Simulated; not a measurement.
Timings for C6H15Cl3InP: BLYP, CCSD(T) and more

C6H15Cl3InP (SMILES CC[P+](CC)(CC)[In-]([Cl])([Cl])[Cl]) has 26 atoms, and is taken here as neutral and with spin multiplicity 1. A run at the CCSD(T)/def2-TZVPP level (614 basis functions) needed 94 s, on one NVIDIA H100 GPU and 11 threads of an AMD EPYC 7R13 (Zen 3). Every run below took under five minutes.

Neighbour distances include: In–Cl 2.35 Å, In–P 2.58 Å, C–P 1.82 Å, C–C 1.52 Å. Single points, run with an electronic-structure code. Settings: core potential. Hardware for each run: one NVIDIA H100 GPU and 11 threads of an AMD EPYC 7R13 (Zen 3).

Method     Basis                        Energy (hartree)  Correlation energy (hartree)  HOMO–LUMO gap (eV)  Dipole (D)  Wall time  Notes
BLYP-D4    def2-TZVPP (614 functions)   −2149.95769       –                             4.60                –           3.2 s
revPBE-D4  def2-TZVPP (614 functions)   −2149.84115       –                             4.76                –           3.7 s
B97M-V     def2-TZVPP (614 functions)   −2149.69453       –                             5.37                –           6.5 s
r²SCAN-D4  def2-TZVPP (614 functions)   −2149.93721       –                             5.24                9.01        4.0 s      also forces
HSE06-D4   def2-TZVPP (614 functions)   −2149.22224       –                             6.08                –           4.3 s
LC-ωPBE    def2-TZVPP (614 functions)   −2149.52918       –                             11.65               –           5.0 s
PBE0-D4    def2-TZVPP (614 functions)   −2149.27074       –                             6.84                –           4.2 s
B2PLYP     def2-TZVPP (614 functions)   −2149.15462       –                             –                   –           5.5 s      30 frozen orbitals
MP2        def2-QZVPP (1154 functions)  −2147.21196       −2.40058                      –                   –           8.5 s      30 frozen orbitals
RPA@PBE    def2-TZVPP (614 functions)   −2148.00276       −3.38542                      –                   –           6.0 s      30 frozen orbitals
CCSD(T)    def2-TZVPP (614 functions)   −2147.02677       −2.27564                      –                   –           94 s       30 frozen orbitals

No ratio to BLYP-D4/def2-TZVPP is drawn for the higher levels, because of different settings or a GPU on a shared host.

The CCSD(T)/def2-TZVPP run was launched with:
    dft run in.yaml --threads 11 --pin off --events-out ev --progress --plain --max-ram 174080MiB --backend cuda --devices 0, --max-vram 75GiB

Each time is the wall time of a single run on a shared host, where other jobs can slow it. The program was a development build of December 2026, and later builds may differ in speed. Unless noted, its times include a search for a lower state from other starts. Results belong to these settings; their convergence is not shown here.
